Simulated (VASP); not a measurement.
# CdTe (F-43m) in VASP: elastic constants with LDA

Aim: the elastic constants of CdTe with LDA.

Everything below comes from runs of VASP 6.6.1. Logs are shortened: lines on timing, memory, paths and dates and some standing lists are left out, and cuts for length are marked.

## Step 1: The cell of the first run

The structure is cubic, space group F-43m (No. 216). Conventional cell: a = 9.361 Å, b = 9.361 Å, c = 9.361 Å, α = 90.00°, β = 90.00°, γ = 90.00°. Within 5.3 Å of Cd (site symmetry -43m) lie 4 Te at 4.05 Å. Within 5.3 Å of Te (site symmetry -43m) lie 4 Cd at 4.05 Å.

## Step 2: Elastic constants, LDA

Contents of INCAR:

```
SYSTEM = CdTe
PREC = Accurate
ENCUT = 600
EDIFF = 1E-8
ISMEAR = 0
SIGMA = 0.02
LREAL = .False.
LASPH = .True.
NELM = 60
ALGO = Normal
ISIF = 3
LWAVE = .False.
LCHARG = .True.
GGA = CA
NBANDS = 16
IBRION = 6
NFREE = 2
POTIM = 0.015
NSW = 1
```

Contents of KPOINTS:

```
regular mesh
0
Gamma
  1 1 1
  0 0 0
```

Contents of POSCAR:

```
CdTe
1.0
    0.0000000000      4.6803178652      4.6803178652
    4.6803178652      0.0000000000      4.6803178652
    4.6803178652      4.6803178652      0.0000000000
Cd Te
1 1
Direct
    0.0000000000      0.0000000000      0.0000000000
    0.2500000000      0.2500000000      0.2500000000
```

Potentials or basis: VASP PAW LDA potentials, release 64 (Cd, Te).

The run is started by

```sh
$ cat potpaw_LDA.64/Cd/POTCAR potpaw_LDA.64/Te/POTCAR > POTCAR
$ mpirun -np 1 vasp_std > vasp.out
```

OUTCAR:

```text
SYSTEM = CdTe
   PREC = Accurate
   ENCUT = 600
   EDIFF = 1E-8
   ISMEAR = 0
   LREAL = .False.
   LASPH = .True.
   NELM = 60
   ISIF = 3
   GGA = CA
   IBRION = 6
   NFREE = 2
   POTIM = 0.015
   NSW = 1

 ion  position               nearest neighbor table
   1  0.000  0.000  0.000-
   2  0.250  0.250  0.250-

  LATTYP: Found a face centered cubic cell.
 ALAT       =     9.3606357304

  Lattice vectors:

 A1 = (   0.0000000000,   4.6803178652,   4.6803178652)
 A2 = (   4.6803178652,   0.0000000000,   4.6803178652)
 A3 = (   4.6803178652,   4.6803178652,   0.0000000000)

Analysis of symmetry for initial positions (statically):
=====================================================================
 Subroutine PRICEL returns:
 Original cell was already a primitive cell.

 Routine SETGRP: Setting up the symmetry group for a
 face centered cubic supercell.

 Subroutine GETGRP returns: Found 24 space group operations
 (whereof 24 operations were pure point group operations)
 out of a pool of 48 trial point group operations.

The static configuration has the point symmetry T_d .

Analysis of symmetry for dynamics (positions and initial velocities):
=====================================================================
 Subroutine PRICEL returns:
 Original cell was already a primitive cell.

 Routine SETGRP: Setting up the symmetry group for a
 face centered cubic supercell.

 Subroutine GETGRP returns: Found 24 space group operations
 (whereof 24 operations were pure point group operations)
 out of a pool of 48 trial point group operations.

The dynamic configuration has the point symmetry T_d .

 Subroutine INISYM returns: Found 24 space group operations
 (whereof 24 operations are pure point group operations),
 and found     1 'primitive' translations

----------------------------------------------------------------------------------------

                                     Primitive cell

  volume of cell :     205.0482

  direct lattice vectors                    reciprocal lattice vectors
     0.000000000  4.680317865  4.680317865    -0.106830351  0.106830351  0.106830351
     4.680317865  0.000000000  4.680317865     0.106830351 -0.106830351  0.106830351
     4.680317865  4.680317865  0.000000000     0.106830351  0.106830351 -0.106830351

  length of vectors
     6.618969001  6.618969001  6.618969001     0.185035596  0.185035596  0.185035596

  position of ions in fractional coordinates (direct lattice)
     0.000000000  0.000000000  0.000000000
     0.250000000  0.250000000  0.250000000

  ion indices of the primitive-cell ions
   primitive index   ion index
                 1           1
                 2           2

----------------------------------------------------------------------------------------

 KPOINTS: regular mesh

Automatic generation of k-mesh.
 Grid dimensions read from file:
 generate k-points for:    1    1    1

 Generating k-lattice:

  Cartesian coordinates                     Fractional coordinates (reciprocal lattice)
    -0.106830351  0.106830351  0.106830351     1.000000000  0.000000000  0.000000000
     0.106830351 -0.106830351  0.106830351     0.000000000  1.000000000  0.000000000
     0.106830351  0.106830351 -0.106830351     0.000000000  0.000000000  1.000000000

  Length of vectors
     0.185035596  0.185035596  0.185035596
[... 54 lines left out ...]
   LORBIT       =      0    0 simple, 1 ext, 2 COOP (PROOUT), +10 PAW based schemes
   GGA     = CA    functional components
   LHFCALC =     F    Hartree Fock is set to
   AEXX    =    0.0000 exact exchange contribution
   IVDW    =     0    specifies the selected vdW correction
   LEPSILON=     F    determine dielectric tensor
   LRPA    =     F    only Hartree local field effects (RPA)
 finite differences with symmetry
 non-spin polarized calculation
 Gauss-broadening in eV      SIGMA  =   0.02
  energy-cutoff  :      600.00
  volume of cell :      205.05
 maximum number of plane-waves:      6855
 NGX is ok and might be reduce to    54
   NGX = 27   NGY = 27   NGZ = 27

--------------------------------------- Ionic step        1  -------------------------------------------

 number of electron      18.0000002 magnetization

 Free energy of the ion-electron system (eV)
  ---------------------------------------------------
  ext. energy  EPLUGINS =         0.00000000
  ---------------------------------------------------
  free energy    TOTEN  =        -0.40677256 eV

  energy without entropy =       -0.37592010  energy(sigma->0) =       -0.39134633

------------------------ aborting loop because EDIFF is reached ----------------------------------------

  FORCE on cell =-STRESS in cart. coord.  units (eV):
  Direction    XX          YY          ZZ          XY          YZ          ZX
  --------------------------------------------------------------------------------------
  -------------------------------------------------------------------------------------
  Total       -0.0121800     -0.0121800     -0.0121800      0.0000000      0.0000000     -0.0000000
  in kB       -0.0951702     -0.0951702     -0.0951702      0.0000000      0.0000000     -0.0000000
  external PRESSURE =      -0.0951702 kB  Pullay stress =       0.0000000 kB
[... 89 lines left out ...]
  FREE ENERGIE OF THE ION-ELECTRON SYSTEM (eV)
  ---------------------------------------------------
  free  energy   TOTEN  =        -0.4068243770 eV

  energy  without entropy=       -0.3759731568  energy(sigma->0) =       -0.39139877

[... ionic steps 4 to 14 ...]

--------------------------------------- Ionic step       15  -------------------------------------------

 number of electron      18.0000002 magnetization

------------------------ aborting loop because EDIFF is reached ----------------------------------------
[... 67 lines left out ...]
--------------------------------------- Ionic step       17  -------------------------------------------

 number of electron      18.0000001 magnetization

 Free energy of the ion-electron system (eV)
  ---------------------------------------------------
  ext. energy  EPLUGINS =         0.00000000
  ---------------------------------------------------
  free energy    TOTEN  =        -0.40690715 eV

  energy without entropy =       -0.37605498  energy(sigma->0) =       -0.39148106

 E-fermi :  -3.6093     XC(G=0):  -5.0107

 val. band max:       -3.6153322130   @ k =   0.0000   0.0000   0.0000
 cond. band min:       1.1554081398   @ k =   0.0000   0.0000   0.0000
 fundamental gap:      4.7707403528
 Fermi energy:        -3.6093106406

 k-point     1 :       0.0000    0.0000    0.0000
  band No.  band energies     occupation
      1     -12.7875      2.00000
      2      -9.7436      2.00000
      3      -9.7432      2.00000
      4      -9.7428      2.00000
      5      -9.7368      2.00000
      6      -9.7367      2.00000
[... 8 lines left out ...]
     15       4.1639      0.00000
     16       4.1640      0.00000
[... 27 lines left out ...]
  FREE ENERGIE OF THE ION-ELECTRON SYSTEM (eV)
  ---------------------------------------------------
  free  energy   TOTEN  =        -0.4069071464 eV

  energy  without entropy=       -0.3760549757  energy(sigma->0) =       -0.39148106

 INTERNAL STRAIN TENSORS FROM STRAINED CELLS
 ============================================

 INTERNAL STRAIN TENSOR FOR ION    1 for displacements in x,y,z  (eV/Angst):
          X           Y           Z          XY          YZ          ZX
  --------------------------------------------------------------------------------
  x     0.00000    -0.00000     0.00000     0.00000    -3.44575    -0.00000
  y     0.00000    -0.00000     0.00000     0.00000     0.00000    -3.44575
  z     0.00000    -0.00000     0.00000    -3.45242     0.00000     0.00000

 INTERNAL STRAIN TENSORS FROM DISPLACED ATOMS
 ============================================

 INTERNAL STRAIN TENSOR FOR ION    1 for displacements in x,y,z  (eV/Angst):
          X           Y           Z          XY          YZ          ZX
  --------------------------------------------------------------------------------
  x     0.00000     0.00000     0.00000     0.00000    -3.83669     0.00000
  y     0.00000     0.00000     0.00000     0.00000     0.00000    -3.83669
  z     0.00000     0.00000     0.00000    -3.83669     0.00000     0.00000

 INTERNAL STRAIN TENSOR FOR ION    2 for displacements in x,y,z  (eV/Angst):
          X           Y           Z          XY          YZ          ZX
  --------------------------------------------------------------------------------
  x     0.00000    -0.00000    -0.00000     0.00000     3.85526     0.00000
  y     0.00000    -0.00000     0.00000     0.00000     0.00000     3.85526
  z    -0.00000    -0.00000     0.00000     3.85526     0.00000     0.00000

 Eigenvectors and eigenvalues of the dynamical matrix
 ----------------------------------------------------

   1 f  =    0.000720 THz     0.004526 2PiTHz    0.024026 cm-1     0.002979 meV
             X         Y         Z           dx          dy          dz
      0.000000  0.000000  0.000000     0.000000   -0.684604    0.000000
      2.340159  2.340159  2.340159     0.000000   -0.728915    0.000000
[... 21 lines left out ...]
   6 f/i=    2.208657 THz    13.877401 2PiTHz   73.672867 cm-1     9.134267 meV
             X         Y         Z           dx          dy          dz
      0.000000  0.000000  0.000000    -0.728915    0.000000    0.000000
      2.340159  2.340159  2.340159     0.684604    0.000000    0.000000

--------------------------------------------------------------------------------------------------------

 ELASTIC MODULI CONTR FROM IONIC RELAXATION (kBar)
 Direction    XX          YY          ZZ          XY          YZ          ZX
 --------------------------------------------------------------------------------
 XX           0.0000      0.0000      0.0000      0.0000      0.0000      0.0000
 YY           0.0000      0.0000      0.0000      0.0000      0.0000      0.0000
 ZZ           0.0000      0.0000      0.0000      0.0000      0.0000      0.0000
 XY           0.0000      0.0000      0.0000      0.0000      0.0000      0.0000
 YZ           0.0000      0.0000      0.0000      0.0000      0.0000      0.0000
 ZX           0.0000      0.0000      0.0000      0.0000      0.0000      0.0000
 --------------------------------------------------------------------------------

 TOTAL ELASTIC MODULI (kBar)
 Direction    XX          YY          ZZ          XY          YZ          ZX
 --------------------------------------------------------------------------------
 XX           8.3730     28.1335     28.1335      0.0000     -0.0000      0.0000
 YY          28.1335      8.3730     28.1335     -0.0000     -0.0000     -0.0000
 ZZ          28.1335     28.1335      8.3730      0.0000     -0.0000      0.0000
 XY           0.0000     -0.0000      0.0000   -126.2222      0.0000      0.0000
 YZ          -0.0000     -0.0000     -0.0000      0.0000   -126.2222      0.0000
 ZX           0.0000     -0.0000      0.0000      0.0000      0.0000   -126.2222
 --------------------------------------------------------------------------------
```

Wall time 3.1 min (1 thread of AMD EPYC 7R43 (Zen 3), shared host); peak memory 0.31 GiB.

Results:

- Elastic constants C11, C12, C44: 1, 3, -13 GPa
- Voigt bulk modulus: 2 GPa
- Highest phonon frequency at Γ, LO-TO splitting left out: 0 cm⁻¹
- Most unstable mode: 74i cm⁻¹

Phonon frequencies in cm⁻¹ (negative: imaginary):
```
              q point        frequencies
(0.000, 0.000, 0.000)  -74 -74 -74 0 0 0
```

Elastic tensor in Voigt notation (GPa, in the Cartesian axes of the cell as first typed):
```
  1   3   3   0   0   0
  3   1   3   0   0   0
  3   3   1   0   0   0
  0   0   0 -13   0   0
  0   0   0   0 -13   0
  0   0   0   0   0 -13
```

Clamped-ion elastic tensor (GPa):
```
  1   3   3   0   0   0
  3   1   3   0   0   0
  3   3   1   0   0   0
  0   0   0 -13   0   0
  0   0   0   0 -13   0
  0   0   0   0   0 -13
```

On the elastic constants: the cell is under a tension of 0.01 GPa (a pressure of −0.01 GPa), the mean of the first three numbers on the first "in kB" line of OUTCAR. By convention, VASP's IBRION = 6 tables give the curvature of the energy in logarithmic strain, while the moduli and stability follow from the slopes of stress against strain. In a stressed cell the two differ by the pressure in the nine constants of the upper-left block (C11, C12, …, C33). So 0.01 GPa was taken from those nine, and the others, such as C44, are unchanged. The table in the OUTCAR excerpt is as VASP printed it.

Caveat: the k points lie up to 1.16 Å⁻¹ apart; some modes are imaginary; the elastic tensor has a negative eigenvalue, so either the cell is unstable as it stands or the mesh is too thin; spin-orbit coupling is left out, which moves the levels of the heavy elements.
